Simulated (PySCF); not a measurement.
# Timings for C6H12O2S2: mPW1PW91 and B3LYP

C6H12O2S2 (SMILES CSC(C)S(=O)CC(C)=O) has 22 atoms, and is taken here as neutral and with spin multiplicity 1. A run at the B3LYP/def2-SVP level (208 basis functions) finished in 21 s in PySCF, on 1 thread of an Arm Neoverse V1.

Neighbour distances include: S–O 1.46 Å, C–S 1.81 to 1.88 Å, C–O 1.21 Å, C–C 1.50 to 1.51 Å. NMR calculation, run with PySCF 2.14.0 (with in-house routines). Settings: 6-31G* (172 functions); density fitting. mPW1PW91 took 33 s on 1 thread of an Arm Neoverse V1. Result: mean C shielding 131.3 ppm, mean H shielding 30.16 ppm, HOMO–LUMO gap 5.68 eV.

The geometry is the same as above. Single point, run with PySCF 2.14.0 (with in-house routines). Settings: def2-SVP (208 functions); density fitting. B3LYP took 21 s on 1 thread of an Arm Neoverse V1. Result: energy −1182.12243 hartree, HOMO–LUMO gap 5.11 eV, dipole 2.92 D.

Times are wall-clock times, each measured once on a shared host, where other jobs can slow it. Results belong to these settings; their convergence is not shown here.
